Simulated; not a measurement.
# What r²SCAN and CCSD(T) cost for AlSiNHO

AlSiNHO (SMILES [OH][Al][N]=[Si]) has 5 atoms, and is taken here as neutral and with spin multiplicity 2. A run at the CCSD(T)/def2-SVP level (69 basis functions) took 16 s, on 1 thread of an Intel Xeon at 2.5 GHz (Skylake/Cascade Lake). Every run below took under a minute.

Neighbour distances: Al–O 1.71 Å, Si–N 1.59 Å, Al–N 1.80 Å, O–H 0.96 Å. Single points, run with an electronic-structure code. Settings: unrestricted. Each one ran with 1 thread of an Intel Xeon at 2.5 GHz (Skylake/Cascade Lake).
- PBE0 (def2-TZVPD, 172 functions; also forces): 21 s; energy −662.23218 hartree, dipole 2.29 D
- MP2 (def2-TZVPP, 160 functions; 12 frozen orbitals): 25 s; energy −661.46549 hartree, correlation energy −0.59027 hartree
- CCSD(T) (def2-SVP, 69 functions; 12 frozen orbitals): 16 s; energy −661.02345 hartree, correlation energy −0.50494 hartree

No ratio to PBE0/def2-TZVPD is drawn for MP2/def2-TZVPP or CCSD(T)/def2-SVP, since the runs differ in settings.

Another geometry was used too. Neighbour distances: Al–O 1.67 Å, Si–N 1.61 Å, Al–N 1.81 Å, O–H 0.95 Å. Single point, computed with an electronic-structure code. Settings: def2-SVP (69 functions); unrestricted; no search from other starts. r²SCAN-D4 took 6.0 s on 1 thread of an Intel Xeon at 2.5 GHz (Skylake/Cascade Lake). Result: energy −662.13705 hartree.

The CCSD(T)/def2-SVP run was launched with `dft run input.yaml --threads 1 --pin off --max-ram 2610MiB --events-out events.jsonl --progress --plain --runs-dir runs`.

Times are wall-clock times, each measured once on a host shared with other jobs, which makes it rough. The times of the program are those of a development build of December 2026. Unless noted, its times include a search for a lower state from other starts. Results belong to these settings; their convergence is not shown here.
